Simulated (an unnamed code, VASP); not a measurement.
# What PBE and r²SCAN cost for Co2Pd

The system is a crystal of composition Co2Pd. A run at the r²SCAN level (6 atoms, 9×9×9 k mesh) took 8.2 min in VASP, with 1 MPI rank on an AMD EPYC (Zen 5).

Starting cell: 6 atoms, space group Fd-3m, edges of 4.767 Å, angles of 60°, 12.76 Å³ per atom. Relaxation of cell and atoms, computed with the unnamed code. Further output: populations and fields on a grid. Settings: plane waves to 420 eV with PAW; a 10×10×10 k mesh; spin-polarised; PBE. Result: relaxed volume 12.67 Å³/atom, no gap, net moment 7.95 μB.

Another cell: 6 atoms, space group Fd-3m, edges of 4.778 Å, angles of 60°, 12.85 Å³ per atom. Single point, run with VASP 6.6.1. Settings: plane waves to 660 eV with PAW (Co, Pd); a 9×9×9 k mesh; no spin polarisation. r²SCAN took 8.2 min with 1 MPI rank on an AMD EPYC (Zen 5). Result: no gap, pressure −16.8 GPa.

The time of r²SCAN includes a first step with PBE, which took 1.9 min.

Each step of the r²SCAN run was launched with `mpirun -np 1 vasp_std > vasp.out`.

Times are wall-clock times, each measured once on a host shared with other jobs, which makes it rough. The results hold for the settings shown, and need not be converged.
